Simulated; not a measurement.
# CuB63N64 at 3 levels of theory: results, times and hardware

The system is a supercell of composition CuB63N64 with a charge of −2 per cell. A run at the HSE06 level (128 atoms, 1×1×1 shifted k mesh) finished in 21 s, on one NVIDIA H100 GPU and 4 threads of an AMD EPYC 7R13 (Zen 3), building on an earlier run. Every run below took under a minute.

Cell: 128 atoms, edges of 9.953, 9.953 and 12.991 Å, angles of 90°, 90° and 120°, 8.71 Å³ per atom. Single points with forces, computed with an electronic-structure code. Settings: no spin polarisation. Each run used one NVIDIA H100 GPU and 4 threads of an AMD EPYC 7R13 (Zen 3).

| Method | Basis | k mesh | Gap (eV) | Largest force (eV/Å) | Wall time | Notes |
| --- | --- | --- | --- | --- | --- | --- |
| PBE | PAW (an earlier set), 420 eV | 2×2×2 shifted | 1.34 | 0.073 | 9.6 s | started from an earlier run; also populations and analysis of states |
| r²SCAN | PAW (an earlier set), 500 eV | 1×1×1 shifted | 1.65 | 0.224 | 5.3 s |  |
| HSE06 | PAW (an earlier set), 420 eV | 1×1×1 shifted | 2.53 | 0.391 | 21 s | started from an earlier run; also populations and analysis of states |

No ratio to PBE is drawn for r²SCAN or HSE06, since the runs differ in settings.

Times are wall-clock times, each measured once on a host shared with other jobs, which makes it rough. Other jobs may have used the GPU too. The program was a development build of December 2026, and later builds may differ in speed. Gaps lie between the cell's highest filled and lowest empty level on the k mesh. The 1×1×1 mesh is coarse, and a denser one would cost more. Results belong to these settings; their convergence is not shown here.
